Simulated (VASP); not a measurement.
# Timings for TiAl15N16: PBE and r²SCAN

The system is a supercell of composition TiAl15N16. A run at the r²SCAN level (32 atoms, 4×4×2 k mesh) finished in 5.3 min in VASP, on one NVIDIA H100 GPU and 4 MPI ranks on an AMD EPYC 7R13 (Zen 3).

Cell: 32 atoms, edges of 6.226, 6.226 and 9.962 Å, angles of 90°, 90° and 120°, 10.45 Å³ per atom. Single points with forces, stress and populations, computed with VASP 6.6.1. Settings: a 4×4×2 k mesh; spin-polarised.

| Method | Basis | Gap (eV) | Pressure (GPa) | Largest force (eV/Å) | Net moment (μB) | Wall time | Hardware | Notes |
| --- | --- | --- | --- | --- | --- | --- | --- | --- |
| PBE | PAW (Al, N, Ti_sv), 520 eV | none | 6.2 | 0.034 | 1.00 | 31 min | 1 MPI rank, virtual AMD Turin |  |
| r²SCAN | PAW (Al, N, Ti_sv), 580 eV | none | 1.9 | 0.230 | 1.00 | 5.3 min | 1 × NVIDIA H100 + 4 MPI ranks, AMD EPYC 7R13 (Zen 3) | also field gradients |

No cost ratio is given, since the runs differ in hardware and settings. The time of r²SCAN includes a first step with PBE, which took 2.4 min. A busy host probably lengthened the run of PBE.

Each step of the r²SCAN run was launched with `mpirun -np 4 vasp_std > vasp.out`.

Times are wall-clock times, each measured once on a shared host, where other jobs can slow it. Other jobs may have used the GPU too. The results hold for the settings shown, and need not be converged.
